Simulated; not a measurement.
Timings for C3H9ClSi: LDA, CCSD(T) and more

C3H9ClSi (SMILES [SiH3]CCCCl) has 14 atoms, and is taken here as neutral and with spin multiplicity 1. A run at the CCSD(T)/def2-TZVPP level (303 basis functions) took 6.3 min, on 4 threads of an Intel Xeon at 2.6 GHz. Every run below took under ten minutes.

Neighbour distances include: C–Cl 1.79 Å, Si–C 1.88 Å, C–C 1.51 to 1.52 Å, Si–H 1.49 Å. Single points, computed with an electronic-structure code. Hardware for each run: 4 threads of an Intel Xeon at 2.6 GHz.

Method     Basis                       Energy (hartree)  Correlation energy (hartree)  HOMO–LUMO gap (eV)  Dipole (D)  Wall time  Notes
LDA        def2-TZVPP (303 functions)  −865.69396        –                             6.61                –           1.8 s
revPBE-D4  def2-TZVPP (303 functions)  −869.34457        –                             6.76                –           2.5 s
B97M-V     def2-TZVPP (303 functions)  −869.30570        –                             7.34                –           9.5 s
r²SCAN-D4  def2-TZVPP (303 functions)  −869.36323        –                             7.40                1.72        5.5 s      also forces
HF         cc-pVTZ-DK (284 functions)  −869.40596        –                             –                   1.89        5.0 s      also forces
HSE06-D4   def2-TZVPP (303 functions)  −869.05850        –                             8.21                –           4.7 s
LC-ωPBE    def2-TZVPP (303 functions)  −869.21061        –                             13.85               –           3.7 s
PBE0-D4    def2-TZVPP (303 functions)  −869.08152        –                             8.99                –           3.8 s
PBE-QIDH   def2-TZVPP (303 functions)  −868.89043        –                             –                   –           7.5 s      13 frozen orbitals
MP2        def2-QZVPP (581 functions)  −868.27991        −0.90736                      –                   –           31 s       13 frozen orbitals
RPA@PBE    def2-TZVPP (303 functions)  −868.75128        −1.46371                      –                   –           6.0 s      13 frozen orbitals
CCSD(T)    def2-TZVPP (303 functions)  −868.29569        −0.95058                      –                   –           6.3 min    13 frozen orbitals

On like hardware and at like settings, PBE-QIDH/def2-TZVPP took about 4.1 times as long as LDA/def2-TZVPP, RPA@PBE/def2-TZVPP about 3.3 times and CCSD(T)/def2-TZVPP about 210 times. No ratio to LDA/def2-TZVPP is drawn for r²SCAN-D4/def2-TZVPP or MP2/def2-QZVPP, since the runs differ in settings.

The CCSD(T)/def2-TZVPP run was launched with:
    dft run in.yaml --threads 4 --pin off --events-out ev --progress --plain --max-ram 10444MiB

Times are wall-clock times, each measured once on a host shared with other jobs, which makes it rough. The times of the program are those of a development build of December 2026. Unless noted, its times include a search for a lower state from other starts. Results belong to these settings; their convergence is not shown here.
